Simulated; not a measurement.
# The cost of calculations on ZnSi15C16H

The system is a supercell of composition ZnSi15C16H. A run at the HSE06 level (33 atoms, 1×1×1 shifted k mesh) needed 40 s, on 8 threads of an Arm Neoverse V1, building on an earlier run.

Cell: 33 atoms, edges of 6.188, 6.188 and 10.129 Å, angles of 90°, 90° and 120°, 10.18 Å³ per atom. Single points with forces, computed with an electronic-structure code. Settings: a 1×1×1 shifted k mesh; spin-polarised; total moment held. Each one ran with 8 threads of an Arm Neoverse V1.

| Method | Basis | Gap (eV) | Largest force (eV/Å) | Net moment (μB) | Wall time | Notes |
| --- | --- | --- | --- | --- | --- | --- |
| PBE | PAW (an earlier set), 550 eV | 0.40 | 0.023 | 1.00 | 4.4 s |  |
| r²SCAN | PAW (an earlier set), 500 eV | 0.67 | 0.339 | 1.00 | 7.7 s |  |
| HSE06 | PAW (an earlier set), 420 eV | – | 0.357 | – | 40 s | started from an earlier run; also populations, field gradients and analysis of states |

No ratio to PBE is drawn for r²SCAN or HSE06, since the runs differ in settings. At one k point in this cell, the results of HSE06 may be off.

The HSE06 run was launched with `dft run input.yaml --threads 8 --pin off --max-ram 19783MiB --backend cpu --events-out ev --progress --plain --runs-dir out`.

Each time is the wall time of a single run on a host shared with other jobs, which makes it rough. The times of the program are those of a development build of December 2026. With spin, its times can include a search for a lower state. Gaps lie between the cell's highest filled and lowest empty level on the k mesh. The 1×1×1 mesh is coarse, and a denser one would cost more. The results hold for the settings shown, and need not be converged.
